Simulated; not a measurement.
# The cost of calculations on AlGeH5

AlGeH5 has 7 atoms, and is taken here as neutral and with spin multiplicity 3, which need not be its ground state. A run at the CCSDT(Q)/cc-pVDZ level (70 basis functions) needed 77 s, on 1 thread of an Arm Neoverse V2. Every run below took under five minutes.

Neighbour distances: Al–Ge 2.48 Å, Ge–H 1.54 Å, Al–H 1.59 Å. Single points, run with an electronic-structure code. Settings: cc-pVDZ (70 functions). Each run used 1 thread of an Arm Neoverse V2.

| Method | Energy (hartree) | Correlation energy (hartree) | Dipole (D) | Wall time | Notes |
| --- | --- | --- | --- | --- | --- |
| PBE | −2321.77465 | – | – | 14 s | unrestricted |
| B97M-V | −2321.79323 | – | – | 39 s | unrestricted |
| r²SCAN | −2322.20051 | – | 2.80 | 19 s | unrestricted; also forces |
| HF | −2320.00347 | – | – | 1.5 s | unrestricted |
| B3LYP | −2322.31000 | – | – | 9.0 s | unrestricted |
| r²SCAN0 | −2322.17694 | – | – | 10 s | unrestricted |
| ωB97M-V | −2322.07136 | – | 2.87 | 22 s | unrestricted; also forces |
| B2PLYP | −2321.67889 | – | – | 4.9 s | 19 frozen orbitals; unrestricted |
| MP2 | −2320.16443 | −0.16095 | – | 3.1 s | 19 frozen orbitals; unrestricted; also forces |
| RPA@PBE | −2320.34501 | −0.38165 | – | 21 s | 19 frozen orbitals; unrestricted |
| SC-NEVPT2(10,10) | −2320.17058 | – | – | 20 s | frozen core; restricted open-shell |
| BCCD | −2320.21164 | −0.20817 | – | 8.0 s | 19 frozen orbitals; unrestricted |
| CCSD(T) | −2320.21709 | −0.21361 | – | 16 s | 19 frozen orbitals; unrestricted |
| CCSDT(Q) | −2320.21885 | −0.21537 | – | 77 s | 19 frozen orbitals; unrestricted |

No ratio to PBE is drawn for the higher levels, because of different settings or searches for a lower state. CCSDT(Q) lies 1.76 millihartree below CCSD(T).

The CCSDT(Q) run was launched with `dft run in.yaml --threads 1 --pin off --events-out ev --progress --plain --max-ram 2393MiB`.

Each time is the wall time of a single run on a host shared with other jobs, which makes it rough. The times of the program are those of a development build of December 2026. Unless noted, its times include a search for a lower state from other starts. Results belong to these settings; their convergence is not shown here.
